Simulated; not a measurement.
# CH2ClInSn at 2 levels of theory: results, times and hardware

CH2ClInSn has 6 atoms, and is taken here with a charge of +1 and with spin multiplicity 2. A run at the r²SCAN-D4/def2-SVP level (94 basis functions) took 3.6 s, on 2 threads of an Intel Xeon Platinum 8259CL (Cascade Lake).

Neighbour distances: Sn–C 2.20 Å, C–Cl 1.69 Å, Sn–H 2.01 Å, C–H 1.10 Å. No bond of normal length joins CH2ClSn and In, which come within 2.60 Å. Single points, computed with an electronic-structure code. Settings: unrestricted. Each one ran with 2 threads of an Intel Xeon Platinum 8259CL (Cascade Lake).

| Method | Basis | Energy (hartree) | Wall time | Notes |
| --- | --- | --- | --- | --- |
| r²SCAN-D4 | def2-SVP (94 functions) | −903.56763 | 3.6 s | no search from other starts; core potential |
| HF | STO-3G (70 functions) | −12139.06903 | 22 s |  |

No ratio is drawn from the two times, since the runs differ in settings. ⟨S²⟩ of the unrestricted determinant reaches 0.98, against 0.75 for a pure spin state.

The r²SCAN-D4/def2-SVP run was launched with `dft run input.yaml --threads 2 --pin off --max-ram 4350MiB --events-out events.jsonl --progress --plain --runs-dir runs`.

Each time is the wall time of a single run on a shared host, where other jobs can slow it. The program was a development build of December 2026, and later builds may differ in speed. Unless noted, its times include a search for a lower state from other starts. Results belong to these settings; their convergence is not shown here.
